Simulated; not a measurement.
# GaAl3Sb4 at 3 levels of theory: results, times and hardware

The system is a periodic cell of composition GaAl3Sb4. A relaxation of cell and atoms at the r²SCAN level (16 atoms, 4×4×4 k mesh) finished in 6.0 min, on 8 threads of an Intel Xeon Platinum 8259CL (Cascade Lake). Every run below took under ten minutes.

Starting cell: 16 atoms, space group P1, edges of 7.503, 7.503 and 8.663 Å, angles of 90°, 106.8° and 99.6°, 28.74 Å³ per atom. Relaxations of cell and atoms, computed with an electronic-structure code. Further output: fields on a grid. Settings: a 4×4×4 k mesh; no spin polarisation.

| Method | Basis | Relaxed volume (Å³/atom) | Gap (eV) | Wall time | Hardware |
| --- | --- | --- | --- | --- | --- |
| LDA | PAW (an earlier set), 420 eV | 28.28 | 0.96 | 59 s | 8 threads, AMD EPYC 9R45 (Zen 5) |
| PBEsol | PAW (an earlier set), 420 eV | 29.02 | 0.94 | 59 s | 8 threads, AMD EPYC 9R45 (Zen 5) |
| r²SCAN | PAW (an earlier set), 500 eV | 29.32 | 1.31 | 6.0 min | 8 threads, Intel Xeon Platinum 8259CL (Cascade Lake) |

No ratio to LDA is drawn for r²SCAN, since the runs differ in hardware and settings.

The r²SCAN run was launched with `dft run input.yaml --threads 8 --pin off --max-ram 22528MiB --backend cpu --events-out ev --progress --plain --runs-dir out`.

Times are wall-clock times, each measured once on a shared host, where other jobs can slow it. The program was a development build of December 2026, and later builds may differ in speed. Gaps are read on the k mesh, which can miss the band edges. The results hold for the settings shown, and need not be converged.
